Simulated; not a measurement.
# The cost of calculations on CHSSe

CHSSe (SMILES S=[C+][SeH]) has 4 atoms, and is taken here with a charge of +1 and with spin multiplicity 1. A run at the CCSD(T)/def2-TZVPP level (135 basis functions) finished in 13 s, on 2 threads of an Arm Neoverse V2. Every run below took under a minute.

Neighbour distances: C–Se 1.78 Å, C–S 1.50 Å, Se–H 1.48 Å. Single points, run with an electronic-structure code. Settings: def2-TZVPP (135 functions). Each run used 2 threads of an Arm Neoverse V2.
- PBE-D4: 0.90 s; energy −2837.57688 hartree
- r²SCAN-D4: 2.2 s; energy −2838.08514 hartree
- B3LYP-D4: 1.4 s; energy −2838.20111 hartree
- PBE0-D4: 1.3 s; energy −2837.67352 hartree, HOMO–LUMO gap 4.76 eV
- ωB97M-V: 4.6 s; energy −2837.97297 hartree
- CCSD(T) (15 frozen orbitals): 13 s; energy −2836.15567 hartree, correlation energy −0.62915 hartree

At the same numerical settings on the same kind of machine, ωB97M-V took about 2.1 times as long as r²SCAN-D4, and CCSD(T) about 5.7 times.

The CCSD(T) run was launched with `dft run in.yaml --threads 2 --pin off --events-out ev --progress --plain --max-ram 4352MiB`.

Times are wall-clock times, each measured once on a shared host, where other jobs can slow it. The program was a development build of December 2026, and later builds may differ in speed. Unless noted, its times include a search for a lower state from other starts. Results belong to these settings; their convergence is not shown here.
